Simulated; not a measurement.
# C5H8OSi: results and run times by method

C5H8OSi (SMILES OC1=CCC([SiH3])=C1) has 15 atoms, and is taken here as neutral and with spin multiplicity 1. A run at the r²SCAN-D4/def2-SVP level (142 basis functions) took 1.6 s, on 2 threads of an Intel Xeon 6975P-C (Granite Rapids). Every run below took under ten seconds.

Neighbour distances include: Si–C 1.87 Å, C–O 1.36 Å, C–C 1.35 to 1.50 Å, Si–H 1.46 to 1.47 Å. Single points, computed with an electronic-structure code. Hardware for each run: 2 threads of an Intel Xeon 6975P-C (Granite Rapids).

| Method | Basis | Energy (hartree) | HOMO–LUMO gap (eV) | Wall time | Notes |
| --- | --- | --- | --- | --- | --- |
| r²SCAN-D4 | def2-SVP (142 functions) | −559.54857 | 3.61 | 1.6 s | no search from other starts |
| HF | STO-3G (47 functions) | −551.07891 | – | 0.20 s |  |

No cost ratio is given, since the runs differ in settings.

The r²SCAN-D4/def2-SVP run was launched with `dft run input.yaml --threads 2 --pin off --max-ram 5220MiB --events-out events.jsonl --progress --plain --runs-dir runs`.

Each time is the wall time of a single run on a host shared with other jobs, which makes it rough. The times of the program are those of a development build of December 2026. Unless noted, its times include a search for a lower state from other starts. The results hold for the settings shown, and need not be converged.
